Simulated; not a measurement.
Timings for Sc4As3: PBE and r²SCAN

The system is a crystal of composition Sc4As3. A run at the r²SCAN level (7 atoms, 6×6×8 k mesh) finished in 35 s, on 1 thread of an Intel Xeon 6975P-C (Granite Rapids). Every run below took under five minutes.

Cell: 7 atoms, space group Cmmm, edges of 6.591, 6.591 and 3.841 Å, angles of 90°, 90° and 109.5°, 22.47 Å³ per atom. Single points with forces and stress, run with an electronic-structure code. Settings: a 6×6×8 k mesh; no spin polarisation. Hardware for each run: 1 thread of an Intel Xeon 6975P-C (Granite Rapids).

Method  Basis        Gap (eV)  Pressure (GPa)  Largest force (eV/Å)  Wall time  Notes
PBE     PAW, 420 eV  none      0.0             0.004                 1.9 min    also bands on a path, DOS, Bader charges and populations
r²SCAN  PAW, 500 eV  none      −0.5            0.074                 35 s

No ratio is drawn from the two times, since the runs differ in settings.

The r²SCAN run was launched with:
    dft run input.yaml --threads 1 --pin off --max-ram 2560MiB --backend cpu --events-out ev --progress --plain --runs-dir out

Each time is the wall time of a single run on a shared host, where other jobs can slow it. The program was a development build of December 2026, and later builds may differ in speed. The results hold for the settings shown, and need not be converged.
